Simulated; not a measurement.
# How long does HSE06 take for Ga8As7P?

The system is a periodic cell of composition Ga8As7P. A run at the HSE06 level (96 atoms, 1×1×1 k mesh) finished in 2.1 min, on one NVIDIA GB300 GPU and 8 threads of an Arm Neoverse V2.

Cell: 96 atoms, space group P1, edges of 11.888, 13.756 and 13.093 Å, angles of 90°, 22.30 Å³ per atom. Single point with forces, populations and analysis of states, run with an electronic-structure code. Settings: plane waves to 420 eV with PAW; a 1×1×1 k mesh; no spin polarisation. HSE06 took 2.1 min on one NVIDIA GB300 GPU and 8 threads of an Arm Neoverse V2. Result: gap 1.56 eV, largest force 0.099 eV/Å.

Starting cell: 96 atoms, space group P1, edges of 11.911, 13.753 and 13.080 Å, angles of 90°, 22.32 Å³ per atom. Relaxation of the atoms and part of the cell, run with an electronic-structure code. Further output: populations. Settings: plane waves to 420 eV with PAW; a 1×1×1 shifted k mesh; no spin polarisation; symmetry off. PBEsol took 16 s on one NVIDIA GB300 GPU and 8 threads of an Arm Neoverse V2. Result: relaxed volume 22.30 Å³/atom, gap 1.28 eV.

The HSE06 run was launched with `dft run in.yaml --threads 8 --pin off --max-ram 118750MiB --runs-dir r --events-out ev --progress --plain --backend cuda --devices 0,`.

Times are wall-clock times, each measured once on a shared host, where other jobs can slow it. Other jobs may have used the GPU too. The program was a development build of December 2026, and later builds may differ in speed. Gaps are read on the k mesh, which can miss the band edges. The results hold for the settings shown, and need not be converged.
